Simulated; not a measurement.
# The cost of calculations on PbNHO4

The system is a periodic cell of composition PbNHO4. A run at the r²SCAN level (7 atoms, 6×6×4 k mesh) needed 28 s, on 1 thread of an Intel Xeon 6975P-C (Granite Rapids). Every run below took under a minute.

Cell: 7 atoms, space group P1, edges of 3.858, 5.535 and 6.055 Å, angles of 106.6°, 94° and 90.4°, 17.65 Å³ per atom. Single points with forces and stress, computed with an electronic-structure code. Settings: no spin polarisation. Hardware for each run: 1 thread of an Intel Xeon 6975P-C (Granite Rapids).
- PBE (plane waves to 420 eV with PAW; 4×4×2 mesh): 3.2 s; gap 3.13 eV, pressure 0.0 GPa, largest force 0.007 eV/Å
- r²SCAN (plane waves to 500 eV with PAW; 6×6×4 mesh): 28 s; gap 3.46 eV, pressure −2.5 GPa, largest force 0.684 eV/Å

No cost ratio is given, since the runs differ in settings.

The r²SCAN run was launched with `dft run input.yaml --threads 1 --pin off --max-ram 2816MiB --backend cpu --events-out ev --progress --plain --runs-dir out`.

Times are wall-clock times, each measured once on a shared host, where other jobs can slow it. The program was a development build of December 2026, and later builds may differ in speed. Gaps are read on the k mesh, which can miss the band edges. Results belong to these settings; their convergence is not shown here.
